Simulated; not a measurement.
# CHClFSi2 at 2 levels of theory: results, times and hardware

CHClFSi2 (SMILES F[Si][CH][Si]Cl) has 6 atoms, and is taken here as neutral and with spin multiplicity 2. A run at the r²SCAN-D4/def2-SVP level (87 basis functions) needed 4.5 s, on 2 threads of an Arm Neoverse V2. Every run below took under ten seconds.

Neighbour distances: Si–Cl 2.09 Å, Si–F 1.64 Å, Si–C 1.81 to 1.82 Å, C–H 1.09 Å. Single points, computed with an electronic-structure code. Settings: unrestricted. Hardware for each run: 2 threads of an Arm Neoverse V2.
- r²SCAN-D4 (def2-SVP, 87 functions; no search from other starts): 4.5 s; energy −1177.14521 hartree
- HF (STO-3G, 38 functions): 1.3 s; energy −1161.76192 hartree

No ratio is drawn from the two times, since the runs differ in settings. ⟨S²⟩ of the unrestricted determinant reaches 1.01, against 0.75 for a pure spin state.

The r²SCAN-D4/def2-SVP run was launched with `dft run input.yaml --threads 2 --pin off --max-ram 4350MiB --events-out events.jsonl --progress --plain --runs-dir runs`.

Times are wall-clock times, each measured once on a shared host, where other jobs can slow it. The program was a development build of December 2026, and later builds may differ in speed. Unless noted, its times include a search for a lower state from other starts. The results hold for the settings shown, and need not be converged.
